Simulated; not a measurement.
# What r²SCAN and PBE0 cost for Si3PH5

Si3PH5 (SMILES [SiH2]1[SiH]2[SiH2]P12) has 9 atoms, and is taken here as neutral and with spin multiplicity 3, which need not be its ground state. A run at the PBE0/def2-TZVPD level (217 basis functions) finished in 25 s, on 2 threads of an Arm Neoverse V1.

Neighbour distances: Si–P 2.25 to 2.48 Å, Si–Si 2.28 Å, Si–H 1.49 Å. Single point, computed with an electronic-structure code. Settings: def2-TZVPD (217 functions); unrestricted. PBE0 took 25 s on 2 threads of an Arm Neoverse V1. Result: energy −1212.25169 hartree.

Another geometry was used too. Neighbour distances: Si–P 2.25 to 2.43 Å, Si–Si 2.27 Å, Si–H 1.49 Å. Single point, run with an electronic-structure code. Settings: def2-SVP (97 functions); unrestricted; no search from other starts. r²SCAN-D4 took 5.1 s on 2 threads of an Arm Neoverse V1. Result: energy −1212.21589 hartree.

The PBE0/def2-TZVPD run was launched with `dft run input.yaml --threads 2 --pin off --max-ram 4350MiB --events-out events.jsonl --progress --plain --runs-dir runs`.

Times are wall-clock times, each measured once on a host shared with other jobs, which makes it rough. The program was a development build of December 2026, and later builds may differ in speed. Unless noted, its times include a search for a lower state from other starts. The results hold for the settings shown, and need not be converged.
